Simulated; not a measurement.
# The cost of calculations on SiSbH5

SiSbH5 has 7 atoms, and is taken here with a charge of +1 and with spin multiplicity 2. A run at the CCSD(T)/def2-TZVPP level (162 basis functions) needed 68 s, on 4 threads of an Intel Xeon at 2.7 GHz, building on an earlier run.

Neighbour distances: Si–Sb 2.58 Å, Sb–H 1.71 Å, Si–H 1.48 to 1.49 Å. Single points, run with an electronic-structure code. Settings: unrestricted; core potential. Each one ran with 4 threads of an Intel Xeon at 2.7 GHz.

| Method | Basis | Energy (hartree) | Correlation energy (hartree) | Wall time | Notes |
| --- | --- | --- | --- | --- | --- |
| PBE-D4 | def2-TZVP (117 functions) | −532.24267 | – | 1.4 s | no search from other starts; started from an earlier run |
| r²SCAN-D4 | def2-TZVP (117 functions) | −532.46809 | – | 2.5 s | no search from other starts; started from an earlier run |
| PBE0-D4 | def2-TZVP (117 functions) | −532.28588 | – | 2.7 s |  |
| CCSD(T) | def2-TZVPP (162 functions) | −531.29335 | −0.50076 | 68 s | 9 frozen orbitals; no search from other starts; started from an earlier run |

No ratio to PBE-D4/def2-TZVP is drawn for r²SCAN-D4/def2-TZVP, PBE0-D4/def2-TZVP or CCSD(T)/def2-TZVPP, because of different settings or a start from an earlier run.

The CCSD(T)/def2-TZVPP run was launched with `dft run in.yaml --threads 4 --pin off --events-out ev --progress --plain --max-ram 3916MiB`.

Times are wall-clock times, each measured once on a shared host, where other jobs can slow it. The times of the program are those of a development build of December 2026. Unless noted, its times include a search for a lower state from other starts. The results hold for the settings shown, and need not be converged.
